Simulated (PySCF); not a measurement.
# C8H20P: results and run times by method

C8H20P (SMILES CC[P+](C)(CC)C(C)C) has 29 atoms, and is taken here with a charge of +1 and with spin multiplicity 1. An NMR calculation at the PBE0/pcSseg-1 level (260 basis functions) needed 54 s in PySCF, on 1 thread of an AMD EPYC 7R13 (Zen 3). Every run below took under a minute.

Neighbour distances: C–P 1.80 to 1.83 Å, C–C 1.52 to 1.53 Å, C–H 1.10 to 1.11 Å. NMR calculations, run with PySCF 2.14.0 (with in-house routines). Settings: pcSseg-1 (260 functions); density fitting. Each one ran with 1 thread of an AMD EPYC 7R13 (Zen 3).

| Method | Mean C shielding (ppm) | Mean H shielding (ppm) | HOMO–LUMO gap (eV) | Wall time | Notes |
| --- | --- | --- | --- | --- | --- |
| PBE0 | 173.0 | 29.77 | 10.20 | 54 s | continuum solvent, dichloromethane |
| mPW1PW91 | 171.9 | 29.84 | 10.26 | 53 s |  |

No ratio is drawn from the two times, since the runs differ in settings.

Times are wall-clock times, each measured once on a shared host, where other jobs can slow it. The results hold for the settings shown, and need not be converged.
